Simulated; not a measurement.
# How long does r²SCAN take for Sc2Zr6O15?

The system is a periodic cell of composition Sc2Zr6O15. A relaxation of cell and atoms at the r²SCAN level (23 atoms, 2×4×4 k mesh) took 2.4 min, on 8 threads of an Intel Xeon Platinum 8259CL (Cascade Lake).

Starting cell: 23 atoms, space group P1, edges of 10.249, 5.182 and 5.308 Å, angles of 90°, 99.6° and 90°, 12.09 Å³ per atom. Relaxations of cell and atoms, computed with an electronic-structure code. Settings: a 2×4×4 k mesh; no spin polarisation.

| Method | Basis | Relaxed volume (Å³/atom) | Gap (eV) | Wall time | Hardware |
| --- | --- | --- | --- | --- | --- |
| PBE | PAW (an earlier set), 420 eV | 12.46 | 3.44 | 52 s | 8 threads, Intel Xeon 6975P-C (Granite Rapids) |
| PBEsol | PAW (an earlier set), 420 eV | 12.06 | 3.27 | 50 s | 8 threads, Intel Xeon 6975P-C (Granite Rapids) |
| r²SCAN | PAW (an earlier set), 500 eV | 12.24 | 3.70 | 2.4 min | 8 threads, Intel Xeon Platinum 8259CL (Cascade Lake) |

No ratio to PBE is drawn for r²SCAN, since the runs differ in hardware and settings.

The r²SCAN run was launched with `dft run input.yaml --threads 8 --pin off --max-ram 24576MiB --backend cpu --events-out ev --progress --plain --runs-dir out`.

Each time is the wall time of a single run on a host shared with other jobs, which makes it rough. The times of the program are those of a development build of December 2026. Gaps are read on the k mesh, which can miss the band edges. Results belong to these settings; their convergence is not shown here.
